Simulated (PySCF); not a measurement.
# N2H6F2: results and run times by method

N2H6F2 has 10 atoms, and is taken here as neutral and with spin multiplicity 1. An NMR calculation at the PBE0/pcSseg-2 level (228 basis functions) finished in 25 s in PySCF, on 1 thread of an Arm Neoverse V2. Every run below took under a minute.

Neighbour distances: N–H 1.01 to 1.05 Å. No bond of normal length joins F, F, NH3 and NH3, which come within 1.72 Å. TDDFT calculation with polarisability, computed with PySCF 2.14.0 (with in-house routines). Settings: def2-SVPD (134 functions); density fitting. CAM-B3LYP (6 singlets and 2 triplets) took 13 s on 1 thread of an Arm Neoverse V2. Result: lowest singlet excitation 3.23 eV, HOMO–LUMO gap 7.19 eV.

The geometry is the same as above. NMR calculation with field gradients, run with PySCF 2.14.0 (with in-house routines). Settings: pcSseg-2 (228 functions); density fitting. PBE0 took 25 s on 1 thread of an Arm Neoverse V2. Result: mean H shielding 27.66 ppm, HOMO–LUMO gap 5.10 eV.

Each time is the wall time of a single run on a shared host, where other jobs can slow it. The results hold for the settings shown, and need not be converged.
